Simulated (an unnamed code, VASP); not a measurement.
# Pb2TeSe: results and run times by method

The system is a crystal of composition Pb2TeSe. A run at the HSE06 level (4 atoms, 6×6×4 k mesh) finished in 13 min in the unnamed code, on 4 threads of an Intel Xeon 6975P-C (Granite Rapids).

Cell: 4 atoms, space group Pm, edges of 4.590, 4.512 and 6.497 Å, angles of 90°, 90.8° and 90°, 33.63 Å³ per atom. Single points with forces, stress, bands on a path, DOS, populations and fields on a grid, computed with the unnamed code. Settings: plane waves to 420 eV with PAW; a 6×6×4 k mesh; no spin polarisation. Each run used 4 threads of an Intel Xeon 6975P-C (Granite Rapids).

| Method | Gap (eV) | Pressure (GPa) | Largest force (eV/Å) | Wall time | Notes |
| --- | --- | --- | --- | --- | --- |
| PBE | 0.63 | 0.0 | 0.001 | 23 s | also Bader charges |
| HSE06 | 0.95 | −1.0 | 0.126 | 13 min |  |

No ratio is drawn from the two times, since the runs differ in settings. The gap is 0.32 eV wider with HSE06 than with PBE.

Another cell: 4 atoms, space group Pm, edges of 4.597, 4.511 and 6.494 Å, angles of 90°, 90.8° and 90°, 33.66 Å³ per atom. Single points with forces and stress, computed with VASP 6.6.1. Settings: a 6×6×4 k mesh; no spin polarisation. Each run used 1 MPI rank on an AMD EPYC (Zen 5).

| Method | Basis | Gap (eV) | Pressure (GPa) | Largest force (eV/Å) |
| --- | --- | --- | --- | --- |
| PBE | PAW (Pb_d, Se, Te), 500 eV | 0.64 | 0.0 | 0.012 |
| r²SCAN | PAW (Pb_d, Se, Te), 550 eV | 0.84 | −0.8 | 0.071 |

The HSE06 run was launched with `dft run input.yaml --threads 4 --pin off --max-ram 8192MiB --backend cpu --events-out ev --progress --plain --runs-dir out`.

Times are wall-clock times, each measured once on a host shared with other jobs, which makes it rough. The unnamed code was a development build of December 2026, and later builds may differ in speed. Gaps are read on the k mesh, which can miss the band edges. Results belong to these settings; their convergence is not shown here.
